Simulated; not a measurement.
Sn2O2 at 3 levels of theory: results, times and hardware

Sn2O2 has 4 atoms, and is taken here as neutral and with spin multiplicity 3, which need not be its ground state. A run at the PBE0-D4/def2-TZVPD level (192 basis functions) needed 16 s, on 4 threads of an Arm Neoverse V2. Every run below took under a minute.

Neighbour distances: Sn–Sn 3.10 Å, Sn–O 2.06 Å. Single points, run with an electronic-structure code. Settings: def2-TZVPD (192 functions); unrestricted; no search from other starts; core potential. Each one ran with 4 threads of an Arm Neoverse V2.

Method     Energy (hartree)  Wall time  Notes
PBE-D4     −578.99253        3.3 s      started from an earlier run
r²SCAN-D4  −579.22292        8.5 s      started from an earlier run
PBE0-D4    −578.97343        16 s

No ratio to PBE-D4 is drawn for r²SCAN-D4 or PBE0-D4, because of different settings or a start from an earlier run.

The PBE0-D4 run was launched with:
    dft run in.yaml --threads 4 --pin off --events-out ev --progress --plain --max-ram 4787MiB

Each time is the wall time of a single run on a host shared with other jobs, which makes it rough. The program was a development build of December 2026, and later builds may differ in speed. The results hold for the settings shown, and need not be converged.
